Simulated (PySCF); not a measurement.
# C9H12N4O: results and run times by method

C9H12N4O (SMILES CC(=NNC(N)=O)c1cccc(N)c1) has 26 atoms, and is taken here as neutral and with spin multiplicity 1. An NMR calculation at the B3LYP/pcSseg-1 level (298 basis functions) took 1.7 min in PySCF, on 1 thread of an Intel Xeon at 2.3 GHz. Every run below took under five minutes.

Neighbour distances include: N–N 1.34 Å, C–O 1.20 Å, C–N 1.27 to 1.38 Å, C–C 1.38 to 1.51 Å. NMR calculations, run with PySCF 2.14.0 (with in-house routines). Settings: pcSseg-1 (298 functions); density fitting. Each run used 1 thread of an Intel Xeon at 2.3 GHz.

| Method | Mean C shielding (ppm) | Mean H shielding (ppm) | HOMO–LUMO gap (eV) | Wall time |
| --- | --- | --- | --- | --- |
| PBE | 63.6 | 27.07 | 3.11 | 2.5 min |
| B3LYP | 59.4 | 27.25 | 4.58 | 1.7 min |
| PBE0 | 65.2 | 27.06 | 4.97 | 1.8 min |

At the same numerical settings on the same kind of machine, PBE0 took about 0.72 times as long as PBE. A ratio under one can come from fewer iterations or a quieter host.

Each time is the wall time of a single run on a shared host, where other jobs can slow it. Results belong to these settings; their convergence is not shown here.
